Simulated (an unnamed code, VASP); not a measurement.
# The cost of calculations on GaSi30

The system is a supercell of composition GaSi30 with a charge of −2 per cell.

Cell: 31 atoms, edges of 9.474 Å, angles of 109.5°, 21.12 Å³ per atom. Single points with forces, run with the unnamed code. Settings: a 1×1×1 shifted k mesh; spin-polarised; total moment held. Each one ran with one NVIDIA H100 GPU and 2 threads of an AMD EPYC 7R13 (Zen 3).
- LDA (plane waves to 420 eV with PAW (an earlier set)): 6.5 s; gap 0.10 eV, largest force 0.175 eV/Å, net moment 1.00 μB
- PBE (plane waves to 550 eV with PAW (an earlier set)): 6.2 s; gap 0.16 eV, largest force 0.015 eV/Å, net moment 1.00 μB
- r²SCAN (plane waves to 500 eV with PAW (an earlier set)): 9.4 s; gap 0.31 eV, largest force 0.223 eV/Å, net moment 1.00 μB

No ratio to PBE is drawn for r²SCAN, since the runs differ in settings.

Cell: 31 atoms, edges of 9.474 Å, angles of 109.5°, 21.12 Å³ per atom. Its atoms' positions may differ from those above. Single point with forces, stress and populations, computed with VASP 6.6.1. Settings: plane waves to 400 eV with PAW (Ga_d, Si); a 1×1×1 shifted k mesh; spin-polarised; total moment held; PBE0 (PRECFOCK = Fast). Result: largest force 0.704 eV/Å, net moment 1.00 μB.

The forces show that the atoms are well away from equilibrium.

Each step of the PBE0 run was launched with `mpirun -np 1 vasp_std > vasp.out`.

Each time is the wall time of a single run on a shared host, where other jobs can slow it. Other jobs may have used the GPU too. The unnamed code was a development build of December 2026, and later builds may differ in speed. With spin, its times can include a search for a lower state. Gaps lie between the cell's highest filled and lowest empty level on the k mesh. The 1×1×1 mesh is coarse, and a denser one would cost more. The results hold for the settings shown, and need not be converged.
